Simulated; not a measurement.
# What PBE and G₀W₀@PBE cost for BeCdS2

The system is a crystal of composition BeCdS2. A run at the G₀W₀@PBE level (4 atoms, 6×6×2 k mesh) finished in 21 min, on 2 threads of an Arm Neoverse V1.

Cell: 4 atoms, space group P3m1, edges of 3.751, 3.751 and 6.409 Å, angles of 90°, 90° and 120°, 19.52 Å³ per atom. Single points, run with an electronic-structure code. Settings: no spin polarisation.

| Method | Basis | k mesh | Gap (eV) | Pressure (GPa) | Largest force (eV/Å) | Wall time | Hardware | Notes |
| --- | --- | --- | --- | --- | --- | --- | --- | --- |
| PBE | PAW, 420 eV | 12×12×4 | 1.90 | 1.1 | 0.108 | 6.9 s | 2 threads, Arm Neoverse V2 | also forces, stress and bands on a path |
| r²SCAN | PAW, 500 eV | 6×6×4 | 2.38 | 0.0 | 0.002 | 4.6 s | 2 threads, Arm Neoverse V2 | also forces and stress |
| HSE06 | PAW, 420 eV | 6×6×2 | 2.93 | −0.2 | 0.050 | 35 s | 4 threads, Arm Neoverse V1 | also forces, stress and bands on a path |
| PBE0 | PAW, 420 eV | 6×6×4 | 3.61 | −0.3 | 0.061 | 4.0 min | 2 threads, Arm Neoverse N1 | also forces, stress and bands on a path |
| G₀W₀@HSE06 | PAW, 420 eV | 6×6×2 | 3.41 | – | – | 6.8 min | 2 threads, Arm Neoverse V1 | 293 empty bands; screening to 140 eV; contour deformation |
| G₀W₀@LDA | PAW, 420 eV | 6×6×2 | 2.86 | – | – | 4.4 min | 2 threads, Arm Neoverse V1 | 293 empty bands; screening to 140 eV; contour deformation |
| G₀W₀@PBE | PAW, 420 eV | 6×6×2 | 2.98 | – | – | 21 min | 2 threads, Arm Neoverse V1 | 539 empty bands; screening to 210 eV; contour deformation |

No ratio to PBE is drawn for the higher levels, since the runs differ in hardware or settings. The 3.41 eV of G₀W₀@HSE06 is a quasiparticle gap; its starting point has 2.93 eV.

Starting cell: 4 atoms, space group P3m1, edges of 3.772, 3.772 and 6.432 Å, angles of 90°, 90° and 120°, 19.81 Å³ per atom. Relaxation of cell and atoms, computed with an electronic-structure code. Settings: plane waves to 500 eV with PAW; a 12×12×4 k mesh; no spin polarisation. r²SCAN took 84 s on 2 threads of an Arm Neoverse N1. Result: relaxed volume 19.52 Å³/atom, gap 2.38 eV.

The G₀W₀@PBE run was launched with `dft run input.yaml --threads 2 --pin off --max-ram 3686MiB --backend cpu --events-out ev --progress --plain --runs-dir out`.

Times are wall-clock times, each measured once on a shared host, where other jobs can slow it. The times of the program are those of a development build of December 2026. Gaps are read on the k mesh, which can miss the band edges. Results belong to these settings; their convergence is not shown here.
